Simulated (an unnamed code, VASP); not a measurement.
# Rb2KNiF6: results and run times by method

The system is a crystal of composition Rb2KNiF6. A run at the r²SCAN level (10 atoms, 4×4×4 k mesh) finished in 5.8 min in VASP, with 1 MPI rank on an Intel Xeon Platinum 8488C (Sapphire Rapids).

Cell: 10 atoms, space group Fm-3m, edges of 6.292 Å, angles of 60°, 17.61 Å³ per atom. Single points with forces, stress and populations, run with VASP 6.6.1. Settings: plane waves to 520 eV with PAW (F, K_sv, Ni, Rb_sv); spin-polarised. Hardware for each run: 1 MPI rank on an Intel Xeon Platinum 8488C (Sapphire Rapids).

| Method | k mesh | Gap (eV) | Pressure (GPa) | Largest force (eV/Å) | Net moment (μB) | Wall time |
| --- | --- | --- | --- | --- | --- | --- |
| PBE | 5×5×5 | none | −0.6 | 0.234 | 1.00 | 4.1 min |
| r²SCAN | 4×4×4 | none | −3.5 | 0.512 | 1.00 | 5.8 min |

No cost ratio is given, since the runs differ in settings. The time of r²SCAN includes a first step with PBE, which took 2.0 min.

The starting cell is the same as above. Relaxation of cell and atoms, run with the unnamed code. Further output: populations. Settings: plane waves to 500 eV with PAW; an 8×8×8 k mesh; spin-polarised; r²SCAN. Result: relaxed volume 16.54 Å³/atom, no gap, net moment 1.00 μB.

Each step of the r²SCAN (VASP) run was launched with `mpirun -np 1 vasp_std > vasp.out`.

Times are wall-clock times, each measured once on a host shared with other jobs, which makes it rough. The unnamed code was a development build of December 2026. Some runs may not have reached the lowest state. Results belong to these settings; their convergence is not shown here.
